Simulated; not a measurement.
# Timings for MgEuHg2: PBE and r²SCAN

The system is a crystal of composition MgEuHg2. A relaxation of cell and atoms at the r²SCAN level (4 atoms, 12×12×12 k mesh) took 74 s, on 1 thread of an AMD EPYC 9R45 (Zen 5). Every run below took under five minutes.

Starting cell: 4 atoms, space group Fm-3m, edges of 5.195 Å, angles of 60°, 24.78 Å³ per atom. Relaxations of cell and atoms, run with an electronic-structure code. Further output: populations. Settings: a 12×12×12 k mesh; spin-polarised.

| Method | Basis | Relaxed volume (Å³/atom) | Gap (eV) | Net moment (μB) | Wall time | Hardware |
| --- | --- | --- | --- | --- | --- | --- |
| PBE | PAW, 420 eV | 25.25 | none | 7.05 | 2.4 min | 1 thread, Arm Neoverse V1 |
| r²SCAN | PAW, 500 eV | 24.55 | none | 7.12 | 74 s | 1 thread, AMD EPYC 9R45 (Zen 5) |

No ratio is drawn from the two times, since the runs differ in hardware and settings.

The r²SCAN run was launched with `dft run input.yaml --threads 1 --pin off --max-ram 2560MiB --backend cpu --events-out ev --progress --plain --runs-dir out`.

Each time is the wall time of a single run on a host shared with other jobs, which makes it rough. The program was a development build of December 2026, and later builds may differ in speed. With spin, its times can include a search for a lower state. Some runs may not have reached the lowest state. The results hold for the settings shown, and need not be converged.
